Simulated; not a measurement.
# In33As31: results and run times by method

The system is a supercell of composition In33As31. A run at the HSE06 level (64 atoms, 1×1×1 shifted k mesh) took 2.0 min, on one NVIDIA GB200 GPU and 8 threads of an Arm Neoverse V2.

Cell: 64 atoms, edges of 12.175 Å, angles of 90°, 28.20 Å³ per atom. Single point with forces, populations and analysis of states, computed with an electronic-structure code. Settings: plane waves to 420 eV with PAW; a 1×1×1 shifted k mesh; spin-polarised; symmetry off. HSE06 took 2.0 min on one NVIDIA GB200 GPU and 8 threads of an Arm Neoverse V2. Result: largest force 0.193 eV/Å.

At one k point in this cell, the results of HSE06 may be off.

Starting cell: 64 atoms, edges of 12.175 Å, angles of 90°, 28.20 Å³ per atom. Its atoms' positions may differ from those above. Relaxation of the atoms, computed with an electronic-structure code. Further output: populations. Settings: plane waves to 420 eV with PAW; a 1×1×1 shifted k mesh; no spin polarisation; symmetry off. PBEsol took 12 s on one NVIDIA GB200 GPU and 8 threads of an Arm Neoverse V2. Result: gap 0.18 eV.

The HSE06 run was launched with `dft run in.yaml --threads 8 --pin off --max-ram 118750MiB --runs-dir r --events-out ev --progress --plain --backend cuda --devices 0, --max-vram 170GiB`.

Times are wall-clock times, each measured once on a host shared with other jobs, which makes it rough. Other jobs may have used the GPU too. The times of the program are those of a development build of December 2026. With spin, its times can include a search for a lower state. Gaps lie between the cell's highest filled and lowest empty level on the k mesh. Results belong to these settings; their convergence is not shown here.
